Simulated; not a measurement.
# How long does HSE06 take for Y3InN4?

The system is a crystal of composition Y3InN4. A run at the HSE06 level (8 atoms, 4×4×4 k mesh) finished in 2.2 min, on 4 threads of an Arm Neoverse V2.

Cell: 8 atoms, space group Imm2, edges of 6.307, 6.307 and 6.874 Å, angles of 123°, 123° and 36.3°, 16.58 Å³ per atom. Single points with forces, stress and bands on a path, run with an electronic-structure code. Settings: no spin polarisation. Hardware for each run: 4 threads of an Arm Neoverse V2.

| Method | Basis | k mesh | Gap (eV) | Pressure (GPa) | Largest force (eV/Å) | Wall time | Notes |
| --- | --- | --- | --- | --- | --- | --- | --- |
| PBE | PAW, 420 eV | 8×8×8 | 0.85 | 1.6 | 0.158 | 16 s |  |
| r²SCAN | PAW, 500 eV | 8×8×8 | 1.21 | 0.0 | 0.001 | 30 s | also fields on a grid |
| HSE06 | PAW, 420 eV | 4×4×4 | 1.81 | −1.3 | 0.038 | 2.2 min |  |
| PBE0 | PAW, 420 eV | 4×4×4 | 2.46 | −1.3 | 0.046 | 2.3 min | also fields on a grid |

No ratio to PBE is drawn for r²SCAN, HSE06 or PBE0, since the runs differ in settings.

Starting cell: 8 atoms, space group Imm2, edges of 6.341, 6.341 and 6.896 Å, angles of 122.9°, 122.9° and 36.2°, 16.80 Å³ per atom. Relaxation of cell and atoms, computed with an electronic-structure code. Settings: plane waves to 500 eV with PAW; a 6×6×6 k mesh; no spin polarisation. r²SCAN took 1.9 min on 4 threads of an Arm Neoverse V2. Result: relaxed volume 16.58 Å³/atom, gap 1.21 eV.

The HSE06 run was launched with `dft run input.yaml --threads 4 --pin off --max-ram 6451MiB --backend cpu --events-out ev --progress --plain --runs-dir out`.

Each time is the wall time of a single run on a host shared with other jobs, which makes it rough. The program was a development build of December 2026, and later builds may differ in speed. Gaps are read on the k mesh, which can miss the band edges. The results hold for the settings shown, and need not be converged.
